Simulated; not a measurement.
# SbN2H4OCl at 2 levels of theory: results, times and hardware

SbN2H4OCl (SMILES NN[O][SbH][Cl]) has 9 atoms, and is taken here as neutral and with spin multiplicity 1. A run at the r²SCAN-D4/def2-SVP level (106 basis functions) took 2.4 s, on 2 threads of an Arm Neoverse V2. Every run below took under ten seconds.

Neighbour distances include: Sb–Cl 2.34 Å, Sb–O 2.00 Å, N–O 1.41 Å, N–N 1.41 Å. Single points, run with an electronic-structure code. Each one ran with 2 threads of an Arm Neoverse V2.

| Method | Basis | Energy (hartree) | HOMO–LUMO gap (eV) | Wall time | Notes |
| --- | --- | --- | --- | --- | --- |
| r²SCAN-D4 | def2-SVP (106 functions) | −887.20338 | 3.66 | 2.4 s | no search from other starts; core potential |
| HF | STO-3G (55 functions) | −6889.57687 | – | 0.46 s |  |

No cost ratio is given, since the runs differ in settings.

The r²SCAN-D4/def2-SVP run was launched with `dft run input.yaml --threads 2 --pin off --max-ram 4350MiB --events-out events.jsonl --progress --plain --runs-dir runs`.

Each time is the wall time of a single run on a host shared with other jobs, which makes it rough. The program was a development build of December 2026, and later builds may differ in speed. Unless noted, its times include a search for a lower state from other starts. The results hold for the settings shown, and need not be converged.
